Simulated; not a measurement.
# What PBE and PBE0 cost for CH7O2SbSi

CH7O2SbSi (SMILES OC[SiH](O)[SbH2]) has 12 atoms, and is taken here as neutral and with spin multiplicity 1. A geometry optimisation at the PBE0-D4/def2-mTZVP level (146 basis functions) finished in 45 s, on 2 threads of an Intel Xeon Platinum 8488C (Sapphire Rapids). Every run below took under a minute.

Neighbour distances at the start include: Si–Sb 2.51 Å, Si–O 1.82 Å, Si–C 1.87 Å, C–O 1.34 Å. Geometry optimisations, computed with an electronic-structure code. Settings: core potential.
- PBE (def2-SVP, 121 functions): 41 s on 4 threads of an Arm Neoverse N1; energy −721.91314 hartree, dipole 1.96 D
- PBE0-D4 (def2-mTZVP, 146 functions): 45 s on 2 threads of an Intel Xeon Platinum 8488C (Sapphire Rapids); energy −722.28719 hartree, dipole 2.03 D

No ratio is drawn from the two times, since the runs differ in hardware and settings.

The PBE0-D4/def2-mTZVP run was launched with `dft run input.yaml --threads 2 --pin off --max-ram 3072MiB --backend cpu --events-out ev --progress --plain --runs-dir out`.

Each time is the wall time of a single run on a shared host, where other jobs can slow it. The times of the program are those of a development build of December 2026. Unless noted, its times include a search for a lower state from other starts. The results hold for the settings shown, and need not be converged.
